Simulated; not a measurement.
# The cost of calculations on SrAl31O48

The system is a supercell of composition SrAl31O48 with a charge of +1 per cell. A run at the HSE06 level (80 atoms, 1×1×1 k mesh) finished in 36 s, on one NVIDIA H100 GPU and 4 threads of an AMD EPYC 7R13 (Zen 3), building on an earlier run.

Cell: 80 atoms, edges of 10.361 Å, angles of 55.3°, 8.76 Å³ per atom. Single points with forces, run with an electronic-structure code. Settings: a 1×1×1 k mesh; spin-polarised; total moment held. Hardware for each run: one NVIDIA H100 GPU and 4 threads of an AMD EPYC 7R13 (Zen 3).

| Method | Basis | Gap (eV) | Largest force (eV/Å) | Net moment (μB) | Wall time | Notes |
| --- | --- | --- | --- | --- | --- | --- |
| PBE | PAW (an earlier set), 420 eV | 0.35 | 0.014 | 2.00 | 2.3 s | started from an earlier run |
| r²SCAN | PAW (an earlier set), 500 eV | 0.48 | 0.215 | 2.00 | 5.0 s |  |
| HSE06 | PAW (an earlier set), 420 eV | 1.10 | 0.560 | 2.00 | 36 s | started from an earlier run; also populations, field gradients and analysis of states |

No ratio to PBE is drawn for r²SCAN or HSE06, since the runs differ in settings. From PBE to HSE06 the gap goes from 0.35 to 1.10 eV. At one k point in this cell, the results of HSE06 may be off.

Times are wall-clock times, each measured once on a host shared with other jobs, which makes it rough. Other jobs may have used the GPU too. The program was a development build of December 2026, and later builds may differ in speed. With spin, its times can include a search for a lower state. Gaps lie between the cell's highest filled and lowest empty level on the k mesh. The 1×1×1 mesh is coarse, and a denser one would cost more. The results hold for the settings shown, and need not be converged.
